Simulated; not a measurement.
# What PBE and r²SCAN cost for Zn2Br5

The system is a crystal of composition Zn2Br5. A run at the r²SCAN level (7 atoms, 8×8×8 k mesh) needed 4.1 min, on 1 thread of an Intel Xeon 6975P-C (Granite Rapids). Every run below took under five minutes.

Cell: 7 atoms, space group I4/mmm, edges of 8.008 Å, angles of 99.5°, 99.5° and 132.1°, 49.73 Å³ per atom. Single points with forces, stress, bands on a path, DOS, Bader charges, populations and fields on a grid, computed with an electronic-structure code. Settings: an 8×8×8 k mesh; no spin polarisation. Each run used 1 thread of an Intel Xeon 6975P-C (Granite Rapids).

| Method | Basis | Gap (eV) | Pressure (GPa) | Largest force (eV/Å) | Wall time |
| --- | --- | --- | --- | --- | --- |
| PBE | PAW, 420 eV | none | 0.0 | 0.006 | 2.8 min |
| PBEsol | PAW, 420 eV | none | −1.0 | 0.255 | 2.7 min |
| r²SCAN | PAW, 500 eV | none | −0.6 | 0.246 | 4.1 min |

No ratio to PBE is drawn for r²SCAN, since the runs differ in settings.

The r²SCAN run was launched with `dft run input.yaml --threads 1 --pin off --max-ram 2560MiB --backend cpu --events-out ev --progress --plain --runs-dir out`.

Each time is the wall time of a single run on a host shared with other jobs, which makes it rough. The times of the program are those of a development build of December 2026. Results belong to these settings; their convergence is not shown here.
